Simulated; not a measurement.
# The cost of calculations on Si2H7Br

Si2H7Br has 10 atoms, and is taken here as neutral and with spin multiplicity 1. A run at the CCSD(T)/def2-TZVPP level (230 basis functions) finished in 81 s, on 4 threads of an Arm Neoverse V2. Every run below took under five minutes.

Neighbour distances: Si–Br 2.74 Å, Si–Si 2.33 Å, Si–H 1.47 to 1.74 Å. No bond of normal length joins Si2H6Br and H, which come within 0.86 Å. The geometry comes from a search for a transition state. Single points, run with an electronic-structure code. Each one ran with 4 threads of an Arm Neoverse V2.

| Method | Basis | Energy (hartree) | Correlation energy (hartree) | HOMO–LUMO gap (eV) | Wall time | Notes |
| --- | --- | --- | --- | --- | --- | --- |
| LDA | def2-TZVPP (230 functions) | −3151.35184 | – | – | 0.95 s |  |
| PBE-D4 | def2-TZVPP (230 functions) | −3156.60711 | – | – | 1.6 s |  |
| B97M-V | def2-TZVPP (230 functions) | −3156.68541 | – | – | 7.5 s |  |
| r²SCAN-D4 | def2-TZVPP (230 functions) | −3157.22962 | – | – | 2.9 s |  |
| HF | STO-3G (43 functions) | −3119.76622 | – | – | 0.10 s |  |
| B3LYP-D4 | def2-TZVPP (230 functions) | −3157.39158 | – | – | 2.1 s |  |
| PBE0-D4 | def2-TZVPP (230 functions) | −3156.75697 | – | 5.54 | 2.4 s |  |
| ωB97M-V | def2-TZVPP (230 functions) | −3157.08019 | – | – | 7.0 s |  |
| B2PLYP | def2-TZVPP (230 functions) | −3156.65793 | – | – | 4.2 s | 19 frozen orbitals |
| MP2 | def2-QZVPP (439 functions) | −3155.27560 | −0.91607 | – | 15 s | 19 frozen orbitals |
| RPA@PBE | def2-TZVPP (230 functions) | −3155.25509 | −1.02157 | – | 3.2 s | 19 frozen orbitals |
| CCSD(T) | def2-TZVPP (230 functions) | −3154.94174 | −0.65010 | – | 81 s | 19 frozen orbitals |

With matching settings and hardware, B2PLYP/def2-TZVPP took about 2.7 times as long as PBE-D4/def2-TZVPP, RPA@PBE/def2-TZVPP about 2.1 times and CCSD(T)/def2-TZVPP about 52 times. No ratio to PBE-D4/def2-TZVPP is drawn for MP2/def2-QZVPP, since the runs differ in settings.

The CCSD(T)/def2-TZVPP run was launched with `dft run in.yaml --threads 4 --pin off --events-out ev --progress --plain --max-ram 9574MiB`.

Times are wall-clock times, each measured once on a shared host, where other jobs can slow it. The times of the program are those of a development build of December 2026. Unless noted, its times include a search for a lower state from other starts. Results belong to these settings; their convergence is not shown here.
